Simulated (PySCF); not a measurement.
Timings for Si2H5: HF, CCSD(T) and more

Si2H5 (SMILES [SiH2-][SiH3]) has 7 atoms, and is taken here with a charge of −1 and with spin multiplicity 1. A run at the CCSD(T)/ma-def2-TZVP level (112 basis functions) took 13 s in PySCF, on 1 thread of an Intel Xeon 6975P-C (Granite Rapids). Every run below took under a minute.

Neighbour distances: Si–Si 2.37 Å, Si–H 1.52 to 1.55 Å. Single points, run with PySCF 2.14.0 (with in-house routines). Settings: ma-def2-TZVP (112 functions). Each run used 1 thread of an Intel Xeon 6975P-C (Granite Rapids).

Method   Energy (hartree)  Correlation energy (hartree)  HOMO–LUMO gap (eV)  Wall time  Notes
HF       −580.76685        –                             6.39                0.37 s     density fitting
M06-2X   −581.94983        –                             4.47                2.6 s      density fitting
MP2      −581.02635        −0.25950                      –                   1.6 s      10 frozen orbitals
CCSD(T)  −581.08771        −0.32086                      –                   13 s       10 frozen orbitals

No ratio to HF is drawn for M06-2X, MP2 or CCSD(T), since the runs differ in settings. MP2 gives 81 % of the correlation energy of CCSD(T).

Each time is the wall time of a single run on a host shared with other jobs, which makes it rough. The results hold for the settings shown, and need not be converged.
